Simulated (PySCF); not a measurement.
# C5H9N2Nd: results and run times by method

C5H9N2Nd has 17 atoms, and is taken here with a charge of +1 and with spin multiplicity 1. A run at the M06-L level (173 basis functions) finished in 22 s in PySCF, on 4 threads of an Arm Neoverse V2, building on an earlier run. Every run below took under a minute.

Neighbour distances include: Nd–N 2.13 Å, Nd–C 2.63 to 2.67 Å, C–C 1.40 to 1.44 Å, Nd–H 2.87 Å. Single points with forces, run with PySCF 2.14.0. Settings: Nd lcecp-2-SVP with ECP48, C def2-SVP, H def2-SVP, N def2-SVP (173 functions); density fitting; 2 f electrons in the core, outside the multiplicity; started from an earlier run. Hardware for each run: 4 threads of an Arm Neoverse V2.
- revPBE: 13 s; energy −344.99247 hartree, HOMO–LUMO gap 1.64 eV
- M06-L: 22 s; energy −344.98945 hartree, HOMO–LUMO gap 2.32 eV

No ratio is drawn from the two times, because of a start from an earlier run.

The M06-L run was launched with `OMP_NUM_THREADS=4 python run.py`.

Each time is the wall time of a single run on a host shared with other jobs, which makes it rough. The results hold for the settings shown, and need not be converged.
